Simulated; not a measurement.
# How long does r²SCAN take for Na2La2PtO6?

The system is a periodic cell of composition Na2La2PtO6. A run at the r²SCAN level (22 atoms, 3×3×3 k mesh) took 2.4 min, on 1 thread of an Arm Neoverse V1. Every run below took under five minutes.

Cell: 22 atoms, space group C2, edges of 6.722, 6.722 and 6.754 Å, angles of 90.9°, 90.9° and 89.5°, 13.87 Å³ per atom. Single points with forces, stress, populations and field gradients, run with an electronic-structure code. Settings: a 3×3×3 k mesh; no spin polarisation. Each run used 1 thread of an Arm Neoverse V1.
- PBE (plane waves to 420 eV with PAW; also fields on a grid): 91 s; gap 2.02 eV, pressure −0.9 GPa, largest force 0.214 eV/Å
- r²SCAN (plane waves to 500 eV with PAW): 2.4 min; gap 2.41 eV, pressure −3.8 GPa, largest force 0.439 eV/Å

No cost ratio is given, since the runs differ in settings.

The r²SCAN run was launched with `dft run input.yaml --threads 1 --pin off --max-ram 2560MiB --backend cpu --events-out ev --progress --plain --runs-dir out`.

Each time is the wall time of a single run on a host shared with other jobs, which makes it rough. The program was a development build of December 2026, and later builds may differ in speed. Gaps are read on the k mesh, which can miss the band edges. Results belong to these settings; their convergence is not shown here.
